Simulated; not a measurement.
# What HF and r²SCAN cost for AlSiN2H

AlSiN2H has 5 atoms, and is taken here as neutral and with spin multiplicity 1. A run at the r²SCAN-D4/def2-SVP level (69 basis functions) took 3.6 s, on 1 thread of an AMD EPYC (Zen 3). Every run below took under ten seconds.

Neighbour distances: Si–N 1.61 Å, Al–N 1.74 Å, N–N 1.31 Å, Al–H 1.59 Å. Single points, run with an electronic-structure code. Each run used 1 thread of an AMD EPYC (Zen 3).

| Method | Basis | Energy (hartree) | Wall time | Notes |
| --- | --- | --- | --- | --- |
| r²SCAN-D4 | def2-SVP (69 functions) | −641.54263 | 3.6 s | no search from other starts |
| HF | STO-3G (29 functions) | −632.47856 | 0.61 s |  |

No ratio is drawn from the two times, since the runs differ in settings.

The r²SCAN-D4/def2-SVP run was launched with `dft run input.yaml --threads 1 --pin off --max-ram 2610MiB --events-out events.jsonl --progress --plain --runs-dir runs`.

Each time is the wall time of a single run on a shared host, where other jobs can slow it. The times of the program are those of a development build of December 2026. Unless noted, its times include a search for a lower state from other starts. Results belong to these settings; their convergence is not shown here.
